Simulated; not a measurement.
# Timings for CH7BGaNSe: LC-ωPBE and r²SCAN50

CH7BGaNSe (SMILES C[Se][B](N)[GaH2]) has 12 atoms, and is taken here as neutral and with spin multiplicity 3, which need not be its ground state. A run at the r²SCAN50-D3(BJ)/pcseg-2 level (274 basis functions) took 2.9 s, on one NVIDIA H100 GPU and 2 threads of an AMD EPYC 7R13 (Zen 3). Every run below took under a minute.

Neighbour distances include: C–Se 1.95 Å, B–Se 1.95 Å, Ga–B 2.10 Å, B–N 1.40 Å. Single points with forces, computed with an electronic-structure code. Settings: unrestricted.

| Method | Basis | Energy (hartree) | Dipole (D) | Wall time | Hardware | Notes |
| --- | --- | --- | --- | --- | --- | --- |
| LC-ωPBE | 6-31G (95 functions) | −4446.83086 | 2.46 | 33 s | 2 threads, AMD EPYC 7R13 (Zen 3) |  |
| r²SCAN50-D3(BJ) | pcseg-2 (274 functions) | −4448.17672 | 2.08 | 2.9 s | 1 × NVIDIA H100 + 2 threads, AMD EPYC 7R13 (Zen 3) | no search from other starts |

No ratio is drawn from the two times, since the runs differ in hardware and settings.

The r²SCAN50-D3(BJ)/pcseg-2 run was launched with `dft run in.yaml --threads 2 --pin off --events-out ev --progress --plain --max-ram 22528MiB --backend cuda --devices 0, --max-vram 18GiB`.

Times are wall-clock times, each measured once on a shared host, where other jobs can slow it. Other jobs may have used the GPU too. The program was a development build of December 2026, and later builds may differ in speed. Unless noted, its times include a search for a lower state from other starts. Results belong to these settings; their convergence is not shown here.
